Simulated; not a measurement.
# Timings for CH4ClO2Sb: LDA, CCSD(T) and more

CH4ClO2Sb (SMILES OC(Cl)[O][SbH2]) has 9 atoms, and is taken here as neutral and with spin multiplicity 1. A run at the CCSD(T)/def2-TZVPP level (241 basis functions) finished in 4.2 min, on 4 threads of an Arm Neoverse V1. Every run below took under five minutes.

Neighbour distances include: Sb–O 2.00 Å, C–Cl 1.81 Å, C–O 1.36 to 1.38 Å, Sb–H 1.71 to 1.72 Å. Single points, computed with an electronic-structure code. Settings: core potential. Hardware for each run: 4 threads of an Arm Neoverse V1.

| Method | Basis | Energy (hartree) | Correlation energy (hartree) | HOMO–LUMO gap (eV) | Dipole (D) | Wall time | Notes |
| --- | --- | --- | --- | --- | --- | --- | --- |
| LDA | def2-TZVPP (241 functions) | −888.21831 | – | 4.07 | – | 1.9 s |  |
| BLYP-D4 | def2-TZVPP (241 functions) | −891.42833 | – | 4.16 | – | 2.3 s |  |
| B97M-V | def2-TZVPP (241 functions) | −891.34061 | – | 4.66 | – | 10 s |  |
| r²SCAN-D4 | def2-TZVPP (241 functions) | −891.47475 | – | 4.69 | 3.01 | 5.5 s | also forces |
| BHLYP-D4 | def2-TZVPP (241 functions) | −891.34271 | – | 8.07 | – | 3.4 s |  |
| HSE06-D4 | def2-TZVPP (241 functions) | −891.13967 | – | 5.42 | – | 3.6 s |  |
| PBE0-D4 | def2-TZVPP (241 functions) | −891.15844 | – | 6.19 | – | 3.4 s |  |
| PBE-QIDH | def2-TZVPP (241 functions) | −890.84027 | – | – | – | 6.5 s | 12 frozen orbitals |
| MP2 | def2-QZVPP (443 functions) | −890.28376 | −1.49599 | – | – | 21 s | 12 frozen orbitals |
| RPA@PBE | def2-TZVPP (241 functions) | −890.49670 | −1.80723 | – | – | 6.5 s | 12 frozen orbitals |
| CCSD(T) | def2-TZVPP (241 functions) | −890.01832 | −1.25492 | – | – | 4.2 min | 12 frozen orbitals |

At the same numerical settings on the same kind of machine, PBE-QIDH/def2-TZVPP took about 3.4 times as long as LDA/def2-TZVPP, RPA@PBE/def2-TZVPP about 3.4 times and CCSD(T)/def2-TZVPP about 130 times. No ratio to LDA/def2-TZVPP is drawn for r²SCAN-D4/def2-TZVPP or MP2/def2-QZVPP, since the runs differ in settings.

The CCSD(T)/def2-TZVPP run was launched with `dft run in.yaml --threads 4 --pin off --events-out ev --progress --plain --max-ram 10444MiB`.

Times are wall-clock times, each measured once on a shared host, where other jobs can slow it. The times of the program are those of a development build of December 2026. Unless noted, its times include a search for a lower state from other starts. Results belong to these settings; their convergence is not shown here.
